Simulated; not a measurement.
C4H6N2OS: results and run times by method

C4H6N2OS (SMILES COc1cn(S)cn1) has 14 atoms, and is taken here as neutral and with spin multiplicity 3, which need not be its ground state. A run at the PBE0/def2-SVPD level (218 basis functions) took 23 s, on 2 threads of an Arm Neoverse V2. Every run below took under a minute.

Neighbour distances include: N–S 1.72 Å, C–O 1.34 to 1.42 Å, C–N 1.31 to 1.40 Å, C–C 1.38 Å. Single point, computed with an electronic-structure code. Settings: def2-SVPD (218 functions); unrestricted. PBE0 took 23 s on 2 threads of an Arm Neoverse V2. Result: energy −737.90937 hartree.

Another geometry was used too. Neighbour distances include: N–S 1.70 Å, C–O 1.34 to 1.42 Å, C–N 1.30 to 1.38 Å, C–C 1.37 Å. Single point, computed with an electronic-structure code. Settings: def2-SVP (146 functions); unrestricted; no search from other starts. r²SCAN-D4 took 7.8 s on 2 threads of an Arm Neoverse V2. Result: energy −738.18650 hartree.

The PBE0/def2-SVPD run was launched with:
    dft run input.yaml --threads 2 --pin off --max-ram 5220MiB --events-out events.jsonl --progress --plain --runs-dir runs

Each time is the wall time of a single run on a host shared with other jobs, which makes it rough. The times of the program are those of a development build of December 2026. Unless noted, its times include a search for a lower state from other starts. The results hold for the settings shown, and need not be converged.
